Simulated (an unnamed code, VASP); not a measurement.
# KAsH6: results and run times by method

The system is a crystal of composition KAsH6. A relaxation of cell and atoms at the r²SCAN+rVV10 level (8 atoms, 8×8×4 k mesh) finished in 30 min in VASP, with 1 MPI rank on an Intel Xeon.

Starting cell: 8 atoms, space group P4/mmm, edges of 3.365, 3.365 and 6.948 Å, angles of 90°, 9.84 Å³ per atom. Relaxation of cell and atoms, computed with VASP 6.6.1. Settings: plane waves to 550 eV with PAW (As, H, K_sv); an 8×8×4 k mesh; no spin polarisation. r²SCAN+rVV10 took 30 min with 1 MPI rank on an Intel Xeon. Result: relaxed volume 9.54 Å³/atom, no gap.

The time of r²SCAN+rVV10 includes a first relaxation with PBE, which took 6.1 min.

Starting cell: 8 atoms, space group P1, edges of 3.353, 3.375 and 6.964 Å, angles of 89.8°, 88.9° and 90.6°, 9.85 Å³ per atom. Relaxation of cell and atoms, run with the unnamed code. Further output: fields on a grid. Settings: plane waves to 420 eV with PAW; a 6×6×4 k mesh; no spin polarisation; PBEsol. Result: relaxed volume 13.64 Å³/atom, gap 1.79 eV.

Each step of the r²SCAN+rVV10 run was launched with `mpirun -np 1 vasp_std > vasp.out`.

Times are wall-clock times, each measured once on a host shared with other jobs, which makes it rough. Gaps are read on the k mesh, which can miss the band edges. The results hold for the settings shown, and need not be converged.
